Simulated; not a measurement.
# Timings for B7H13: PBE, CCSD(T) and more

B7H13 has 20 atoms, and is taken here as neutral and with spin multiplicity 1. A run at the CCSD(T)/def2-SVP level (163 basis functions) finished in 39 s, on 4 threads of an Arm Neoverse V1, building on an earlier run. Every run below took under a minute.

Neighbour distances: B–B 1.67 to 2.10 Å, B–H 1.19 to 1.37 Å. Single points, computed with an electronic-structure code. Settings: no search from other starts; started from an earlier run. Each run used 4 threads of an Arm Neoverse V1.

| Method | Basis | Energy (hartree) | Correlation energy (hartree) | HOMO–LUMO gap (eV) | Dipole (D) | Wall time | Notes |
| --- | --- | --- | --- | --- | --- | --- | --- |
| PBE-D4 | def2-TZVP (295 functions) | −181.45683 | – | 4.13 | 2.14 | 5.5 s | also forces |
| B97M-V | def2-TZVP (295 functions) | −181.84137 | – | 4.58 | – | 19 s |  |
| r²SCAN-D4 | def2-TZVP (295 functions) | −181.63659 | – | 4.52 | – | 7.5 s |  |
| BHLYP-D4 | def2-TZVP (295 functions) | −181.64437 | – | 7.91 | – | 6.0 s |  |
| LC-ωPBE | def2-TZVP (295 functions) | −181.61709 | – | 10.52 | – | 4.9 s |  |
| PBE0-D4 | def2-TZVP (295 functions) | −181.51332 | – | 5.99 | – | 5.5 s |  |
| MP2 | def2-TZVP (295 functions) | −181.09336 | −0.84956 | – | – | 6.0 s | 7 frozen orbitals |
| CCSD(T) | def2-SVP (163 functions) | −180.91999 | −0.85800 | – | – | 39 s | 7 frozen orbitals |

No ratio to PBE-D4/def2-TZVP is drawn for the higher levels, since the runs differ in settings.

The CCSD(T)/def2-SVP run was launched with `dft run in.yaml --threads 4 --pin off --events-out ev --progress --plain --max-ram 4787MiB`.

Times are wall-clock times, each measured once on a shared host, where other jobs can slow it. The program was a development build of December 2026, and later builds may differ in speed. Results belong to these settings; their convergence is not shown here.
